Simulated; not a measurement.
# How long does PBE0 take for C4H13GeN?

C4H13GeN has 19 atoms, and is taken here with a charge of +1 and with spin multiplicity 2. A run at the PBE0-D4/def2-TZVP level (281 basis functions) needed 53 s, on 4 threads of an AMD EPYC. Every run below took under a minute.

Neighbour distances include: Ge–N 1.84 Å, C–N 1.47 Å, C–C 1.53 to 1.54 Å, Ge–H 1.54 to 1.55 Å. Single points, run with an electronic-structure code. Settings: def2-TZVP (281 functions); unrestricted; no search from other starts. Hardware for each run: 4 threads of an AMD EPYC.

| Method | Energy (hartree) | Wall time | Notes |
| --- | --- | --- | --- |
| PBE-D4 | −2291.17419 | 24 s | started from an earlier run |
| revPBE-D4 | −2291.59259 | 22 s | started from an earlier run |
| PBE0-D4 | −2291.26175 | 53 s |  |

No ratio to PBE-D4 is drawn for PBE0-D4, since the runs differ in settings.

The PBE0-D4 run was launched with `dft run in.yaml --threads 4 --pin off --events-out ev --progress --plain --max-ram 4787MiB`.

Times are wall-clock times, each measured once on a host shared with other jobs, which makes it rough. The times of the program are those of a development build of December 2026. The results hold for the settings shown, and need not be converged.
